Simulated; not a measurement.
# Ga2SiNH2Cl: results and run times by method

Ga2SiNH2Cl has 7 atoms, and is taken here as neutral and with spin multiplicity 1. A run at the r²SCAN-D4/def2-SVP level (124 basis functions) took 1.6 s, on 2 threads of an Intel Xeon 6975P-C (Granite Rapids). Every run below took under ten seconds.

Neighbour distances include: Ga–Cl 2.20 Å, Ga–Si 2.82 Å, Ga–N 1.96 Å, Si–N 1.72 Å. Single points, computed with an electronic-structure code. Each run used 2 threads of an Intel Xeon 6975P-C (Granite Rapids).

| Method | Basis | Energy (hartree) | HOMO–LUMO gap (eV) | Wall time | Notes |
| --- | --- | --- | --- | --- | --- |
| r²SCAN-D4 | def2-SVP (124 functions) | −4654.55315 | 2.38 | 1.6 s | no search from other starts |
| HF | STO-3G (61 functions) | −4596.82959 | – | 3.6 s |  |

No cost ratio is given, since the runs differ in settings.

The r²SCAN-D4/def2-SVP run was launched with `dft run input.yaml --threads 2 --pin off --max-ram 4350MiB --events-out events.jsonl --progress --plain --runs-dir runs`.

Times are wall-clock times, each measured once on a host shared with other jobs, which makes it rough. The program was a development build of December 2026, and later builds may differ in speed. Unless noted, its times include a search for a lower state from other starts. The results hold for the settings shown, and need not be converged.
